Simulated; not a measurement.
# ZnGeNH4: results and run times by method

ZnGeNH4 has 7 atoms, and is taken here with a charge of +1 and with spin multiplicity 1. A run at the CCSD(T)/def2-TZVP level (151 basis functions) finished in 74 s, on 2 threads of an Arm Neoverse V1. Every run below took under five minutes.

Neighbour distances: Zn–Ge 2.63 Å, Ge–N 2.18 Å, Ge–H 1.60 Å, N–H 1.02 to 1.03 Å. Single points, run with an electronic-structure code. Each run used 2 threads of an Arm Neoverse V1.
- PBE0 (def2-TZVPD, 178 functions; also forces): 8.1 s; energy −3912.76847 hartree, HOMO–LUMO gap 4.08 eV
- CCSD(T) (def2-TZVP, 151 functions; 15 frozen orbitals): 74 s; energy −3910.82961 hartree, correlation energy −1.07746 hartree

No ratio is drawn from the two times, since the runs differ in settings.

Another geometry was used too. Neighbour distances: Zn–Ge 2.48 Å, Ge–N 2.18 Å, Ge–H 1.60 Å, N–H 1.02 Å. Single point, computed with an electronic-structure code. Settings: def2-SVP (97 functions); no search from other starts. r²SCAN-D4 took 1.9 s on 2 threads of an Arm Neoverse V1. Result: energy −3912.70063 hartree.

The CCSD(T)/def2-TZVP run was launched with `dft run input.yaml --threads 2 --pin off --max-ram 4350MiB --events-out events.jsonl --progress --plain --runs-dir runs`.

Times are wall-clock times, each measured once on a host shared with other jobs, which makes it rough. The times of the program are those of a development build of December 2026. Unless noted, its times include a search for a lower state from other starts. Results belong to these settings; their convergence is not shown here.
